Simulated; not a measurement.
# W23H2S48: results and run times by method

The system is a supercell of composition W23H2S48 with a charge of −1 per cell. A run at the HSE06 level (73 atoms, 1×1×1 shifted k mesh) took 82 s, on one NVIDIA H100 GPU and 4 threads of an AMD EPYC 7R13 (Zen 3), building on an earlier run.

Cell: 73 atoms, edges of 10.833, 10.833 and 12.165 Å, angles of 90°, 90° and 120°, 16.93 Å³ per atom. Single points with forces, run with an electronic-structure code. Settings: spin-polarised; total moment held. Each run used one NVIDIA H100 GPU and 4 threads of an AMD EPYC 7R13 (Zen 3).
- PBE (plane waves to 420 eV with PAW (an earlier set); 2×2×2 shifted mesh; started from an earlier run; also populations, field gradients and analysis of states): 25 s; gap 0.04 eV, largest force 0.236 eV/Å, net moment 1.00 μB
- r²SCAN (plane waves to 500 eV with PAW (an earlier set); 2×2×2 shifted mesh): 35 s; gap 0.22 eV, largest force 0.325 eV/Å, net moment 1.00 μB
- HSE06 (plane waves to 420 eV with PAW (an earlier set); 1×1×1 shifted mesh; started from an earlier run; also populations, field gradients and analysis of states): 82 s; largest force 0.525 eV/Å

No ratio to PBE is drawn for r²SCAN or HSE06, since the runs differ in settings. At one k point in this cell, the results of HSE06 may be off.

Times are wall-clock times, each measured once on a shared host, where other jobs can slow it. Other jobs may have used the GPU too. The times of the program are those of a development build of December 2026. With spin, its times can include a search for a lower state. Gaps lie between the cell's highest filled and lowest empty level on the k mesh. Some runs may not have reached the lowest state. The results hold for the settings shown, and need not be converged.
